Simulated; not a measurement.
# How long does r²SCAN take for Li3MoN2?

The system is a crystal of composition Li3MoN2. A run at the r²SCAN level (12 atoms, 12×12×2 k mesh) needed 20 s, on 1 thread of an Intel Xeon 6975P-C (Granite Rapids). Every run below took under a minute.

Cell: 12 atoms, space group P6_3/mmc, edges of 2.896, 2.896 and 21.215 Å, angles of 90°, 90° and 120°, 12.84 Å³ per atom. Single points with forces and stress, run with an electronic-structure code. Settings: no spin polarisation. Hardware for each run: 1 thread of an Intel Xeon 6975P-C (Granite Rapids).

| Method | Basis | k mesh | Gap (eV) | Pressure (GPa) | Largest force (eV/Å) | Wall time |
| --- | --- | --- | --- | --- | --- | --- |
| PBE | PAW, 420 eV | 12×12×1 | none | 0.0 | 0.023 | 4.7 s |
| r²SCAN | PAW, 500 eV | 12×12×2 | none | −1.4 | 0.173 | 20 s |

No ratio is drawn from the two times, since the runs differ in settings.

The r²SCAN run was launched with `dft run input.yaml --threads 1 --pin off --max-ram 2560MiB --backend cpu --events-out ev --progress --plain --runs-dir out`.

Times are wall-clock times, each measured once on a host shared with other jobs, which makes it rough. The program was a development build of December 2026, and later builds may differ in speed. Results belong to these settings; their convergence is not shown here.
